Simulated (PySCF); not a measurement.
# Timings for C4H6BrO: PBE0 and B3LYP

C4H6BrO (SMILES CCC(Br)C#[O+]) has 12 atoms, and is taken here with a charge of +1 and with spin multiplicity 1. A TDDFT calculation at the B3LYP/def2-SVPD level (192 basis functions) needed 52 s in PySCF, on 1 thread of an Arm Neoverse N1. Every run below took under a minute.

Neighbour distances: C–Br 2.05 Å, C–O 1.12 Å, C–C 1.39 to 1.54 Å, C–H 1.09 to 1.10 Å. TDDFT calculation with polarisability, computed with PySCF 2.14.0 (with in-house routines). Settings: def2-SVPD (192 functions); density fitting. B3LYP (8 singlets and 3 triplets) took 52 s on 1 thread of an Arm Neoverse N1. Result: lowest singlet excitation 3.64 eV, HOMO–LUMO gap 4.80 eV.

The geometry is the same as above. NMR calculation with field gradients, computed with PySCF 2.14.0 (with in-house routines). Settings: pcSseg-1 (156 functions); density fitting. PBE0 took 36 s on 1 thread of an Arm Neoverse N1. Result: mean C shielding 125.4 ppm, mean H shielding 28.93 ppm, HOMO–LUMO gap 5.33 eV.

Each time is the wall time of a single run on a host shared with other jobs, which makes it rough. Results belong to these settings; their convergence is not shown here.
